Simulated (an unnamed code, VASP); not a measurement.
# The cost of calculations on Al3BAs4

The system is a crystal of composition Al3BAs4. A run at the HSE06 level (8 atoms, 4×4×4 k mesh) needed 2.2 min in the unnamed code, on 4 threads of an Arm Neoverse V2.

Cell: 8 atoms, space group I-42m, edges of 6.670 Å, angles of 131.6°, 131.6° and 70.9°, 20.34 Å³ per atom. Single points with forces, stress and bands on a path, computed with the unnamed code. Settings: no spin polarisation. Each run used 4 threads of an Arm Neoverse V2.

| Method | Basis | k mesh | Gap (eV) | Pressure (GPa) | Largest force (eV/Å) | Wall time |
| --- | --- | --- | --- | --- | --- | --- |
| PBE | PAW, 420 eV | 6×6×6 | 1.05 | 1.8 | 0.127 | 10 s |
| r²SCAN | PAW, 500 eV | 6×6×6 | 1.37 | 0.0 | 0.003 | 11 s |
| HSE06 | PAW, 420 eV | 4×4×4 | 1.67 | −0.2 | 0.111 | 2.2 min |
| PBE0 | PAW, 420 eV | 4×4×4 | 2.32 | −0.3 | 0.106 | 2.2 min |

No ratio to PBE is drawn for r²SCAN, HSE06 or PBE0, since the runs differ in settings.

Starting cell: 8 atoms, space group I-42m, edges of 6.718 Å, angles of 131.5°, 131.5° and 71°, 20.81 Å³ per atom. Relaxation of cell and atoms, run with VASP 6.6.1. Settings: plane waves to 550 eV with PAW (Al, As, B); a 6×6×6 k mesh; no spin polarisation; r²SCAN. Result: relaxed volume 20.33 Å³/atom, gap 1.36 eV.

r²SCAN includes a first relaxation with PBE.

The HSE06 run was launched with `dft run input.yaml --threads 4 --pin off --max-ram 6451MiB --backend cpu --events-out ev --progress --plain --runs-dir out`.

Each time is the wall time of a single run on a shared host, where other jobs can slow it. The times of the unnamed code are those of a development build of December 2026. Gaps are read on the k mesh, which can miss the band edges. The results hold for the settings shown, and need not be converged.
